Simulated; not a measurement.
# AlSnSiH3F2: results and run times by method

AlSnSiH3F2 (SMILES [F][Al]([F])[Sn][SiH3]) has 8 atoms, and is taken here as neutral and with spin multiplicity 3, which need not be its ground state. A run at the PBE0/def2-TZVPD level (249 basis functions) needed 19 s, on 2 threads of an Intel Xeon 6975P-C (Granite Rapids). Every run below took under a minute.

Neighbour distances: Sn–Si 2.66 Å, Al–Sn 2.69 Å, Al–F 1.67 Å, Si–H 1.50 Å. Single point, run with an electronic-structure code. Settings: def2-TZVPD (249 functions); unrestricted; core potential. PBE0 took 19 s on 2 threads of an Intel Xeon 6975P-C (Granite Rapids). Result: energy −947.50769 hartree.

Another geometry was used too. Neighbour distances: Sn–Si 2.61 Å, Al–Sn 2.66 Å, Al–F 1.67 Å, Si–H 1.47 to 1.48 Å. Single point, run with an electronic-structure code. Settings: def2-SVP (105 functions); unrestricted; no search from other starts; core potential. r²SCAN-D4 took 2.9 s on 2 threads of an Intel Xeon 6975P-C (Granite Rapids). Result: energy −947.43435 hartree.

The PBE0/def2-TZVPD run was launched with `dft run input.yaml --threads 2 --pin off --max-ram 4350MiB --events-out events.jsonl --progress --plain --runs-dir runs`.

Times are wall-clock times, each measured once on a shared host, where other jobs can slow it. The times of the program are those of a development build of December 2026. Unless noted, its times include a search for a lower state from other starts. The results hold for the settings shown, and need not be converged.
